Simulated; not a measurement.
# Timings for K6Ta8Al2O24: PBEsol and HSE06

The system is a supercell of composition K6Ta8Al2O24. A run at the HSE06 level (40 atoms, 1×1×1 shifted k mesh) took 48 s, on one NVIDIA H100 GPU and 2 threads of an AMD EPYC 7R13 (Zen 3). Every run below took under a minute.

Cell: 40 atoms, edges of 7.971 Å, angles of 90°, 12.66 Å³ per atom. Single point with forces, populations, fields on a grid and analysis of states, computed with an electronic-structure code. Settings: plane waves to 420 eV with PAW; a 1×1×1 shifted k mesh; no spin polarisation; symmetry off. HSE06 took 48 s on one NVIDIA H100 GPU and 2 threads of an AMD EPYC 7R13 (Zen 3). Result: gap 2.21 eV, largest force 0.048 eV/Å.

Starting cell: 40 atoms, edges of 7.971 Å, angles of 90°, 12.66 Å³ per atom. Its atoms' positions may differ from those above. Relaxation of the atoms, computed with an electronic-structure code. Further output: populations. Settings: plane waves to 420 eV with PAW; a 1×1×1 shifted k mesh; no spin polarisation; symmetry off. PBEsol took 42 s on one NVIDIA H100 GPU and 2 threads of an AMD EPYC 7R13 (Zen 3). Result: gap 0.41 eV.

The HSE06 run was launched with `dft run in.yaml --threads 2 --pin off --max-ram 30400MiB --runs-dir r --events-out ev --progress --plain --backend cuda --devices 0, --max-vram 18GiB`.

Times are wall-clock times, each measured once on a shared host, where other jobs can slow it. Other jobs may have used the GPU too. The program was a development build of December 2026, and later builds may differ in speed. Gaps lie between the cell's highest filled and lowest empty level on the k mesh. The 1×1×1 mesh is coarse, and a denser one would cost more. Results belong to these settings; their convergence is not shown here.
